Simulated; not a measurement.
How long does PBE0 take for In3O3F3?

In3O3F3 has 9 atoms, and is taken here as neutral and with spin multiplicity 3, which need not be its ground state. A run at the PBE0-D4/def2-TZVP level (336 basis functions) took 11 s, on one NVIDIA H100 GPU and 2 threads of an AMD EPYC 7R13 (Zen 3). Every run below took under a minute.

Neighbour distances: In–In 3.47 Å, In–F 1.95 Å, In–O 2.00 Å. Single points, run with an electronic-structure code. Settings: def2-TZVP (336 functions); unrestricted; no search from other starts; core potential. Hardware for each run: one NVIDIA H100 GPU and 2 threads of an AMD EPYC 7R13 (Zen 3).

Method     Energy (hartree)  Wall time  Notes
PBE-D4     −1095.44007       10 s       started from an earlier run
r²SCAN-D4  −1095.91187       8.0 s      started from an earlier run
PBE0-D4    −1095.38057       11 s

No ratio to PBE-D4 is drawn for r²SCAN-D4 or PBE0-D4, because of different settings or a start from an earlier run.

The PBE0-D4 run was launched with:
    dft run in.yaml --threads 2 --pin off --events-out ev --progress --plain --max-ram 20480MiB --backend cuda --devices 0, --max-vram 18GiB

Each time is the wall time of a single run on a shared host, where other jobs can slow it. Other jobs may have used the GPU too. The times of the program are those of a development build of December 2026. The results hold for the settings shown, and need not be converged.
